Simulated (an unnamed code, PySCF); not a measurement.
# What r²SCAN and CCSD(T) cost for C4H9ClO

C4H9ClO (SMILES OCCCCCl) has 15 atoms, and is taken here as neutral and with spin multiplicity 1. A run at the CCSD(T)/def2-SVP level (133 basis functions) needed 16 s in the unnamed code, on 4 threads of an Arm Neoverse V1.

Neighbour distances include: C–Cl 1.82 Å, C–O 1.42 Å, C–C 1.52 to 1.53 Å, O–H 0.96 Å. Single points, computed with the unnamed code. Each run used 4 threads of an Arm Neoverse V1.

| Method | Basis | Energy (hartree) | Correlation energy (hartree) | Wall time | Notes |
| --- | --- | --- | --- | --- | --- |
| MP2 | def2-TZVPP (323 functions) | −692.30411 | −1.13003 | 6.6 s | 10 frozen orbitals |
| CCSD(T) | def2-SVP (133 functions) | −691.74038 | −0.98853 | 16 s | 10 frozen orbitals |

No ratio is drawn from the two times, since the runs differ in settings.

Another geometry was used too. Neighbour distances include: C–Cl 1.79 Å, C–O 1.41 Å, C–C 1.52 to 1.53 Å, O–H 0.96 Å. NMR calculation, run with PySCF 2.14.0 (with in-house routines). Settings: IGLO-II (199 functions); density fitting; ωB97X-D. Result: mean C shielding 142.6 ppm, mean H shielding 29.66 ppm, HOMO–LUMO gap 12.80 eV.

Another geometry was used too. Neighbour distances include: C–Cl 1.78 Å, C–O 1.41 Å, C–C 1.52 to 1.53 Å, O–H 0.96 Å. Single point, computed with the unnamed code. Settings: def2-SVP (133 functions); no search from other starts. r²SCAN-D4 took 1.6 s on 4 threads of an Arm Neoverse V1. Result: energy −692.77686 hartree.

The CCSD(T)/def2-SVP run was launched with `dft run input.yaml --threads 4 --pin off --max-ram 7830MiB --events-out events.jsonl --progress --plain --runs-dir runs`.

Each time is the wall time of a single run on a host shared with other jobs, which makes it rough. The unnamed code was a development build of December 2026, and later builds may differ in speed. Unless noted, its times include a search for a lower state from other starts. Results belong to these settings; their convergence is not shown here.
